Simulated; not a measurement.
What MP2 and CCSD(T) cost for In2H4O2F2

In2H4O2F2 has 10 atoms, and is taken here as neutral and with spin multiplicity 1. A run at the CCSD(T)/def2-SVP level (128 basis functions) took 61 s, on 2 threads of an Arm Neoverse V2. Every run below took under five minutes.

Neighbour distances include: In–In 3.18 Å, In–F 2.09 to 2.38 Å, In–O 2.12 to 2.50 Å, In–H 1.69 Å. Single points, computed with an electronic-structure code. Settings: core potential. Hardware for each run: 2 threads of an Arm Neoverse V2.

Method   Basis                       Energy (hartree)  Correlation energy (hartree)  Wall time  Notes
MP2      def2-TZVPP (280 functions)  −731.27074        −1.59208                      16 s       12 frozen orbitals
CCSD(T)  def2-SVP (128 functions)    −730.22735        −0.99715                      61 s       12 frozen orbitals

No ratio is drawn from the two times, since the runs differ in settings.

The CCSD(T)/def2-SVP run was launched with:
    dft run input.yaml --threads 2 --pin off --max-ram 6090MiB --events-out events.jsonl --progress --plain --runs-dir runs

Each time is the wall time of a single run on a shared host, where other jobs can slow it. The times of the program are those of a development build of December 2026. Unless noted, its times include a search for a lower state from other starts. Results belong to these settings; their convergence is not shown here.
